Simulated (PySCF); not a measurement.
The cost of calculations on C4H3N2

C4H3N2 (SMILES N#CCC=C=[N-]) has 9 atoms, and is taken here with a charge of −1 and with spin multiplicity 1. A run at the PBE0-D3(BJ)/ma-def2-TZVP level (228 basis functions) finished in 10 s in PySCF, on 1 thread of an Arm Neoverse V1. Every run below took under a minute.

Neighbour distances: C–N 1.16 to 1.18 Å, C–C 1.39 to 1.50 Å, C–H 1.09 to 1.11 Å. Single points, computed with PySCF 2.14.0 (with in-house routines). Settings: ma-def2-TZVP (228 functions); density fitting. Hardware for each run: 1 thread of an Arm Neoverse V1.

Method       Energy (hartree)  HOMO–LUMO gap (eV)  Wall time  Notes
M06-2X       −263.71596        4.21                24 s
PBE0-D3(BJ)  −263.59755        4.71                10 s       continuum solvent, methanol

No ratio is drawn from the two times, since the runs differ in settings.

Each time is the wall time of a single run on a shared host, where other jobs can slow it. Results belong to these settings; their convergence is not shown here.
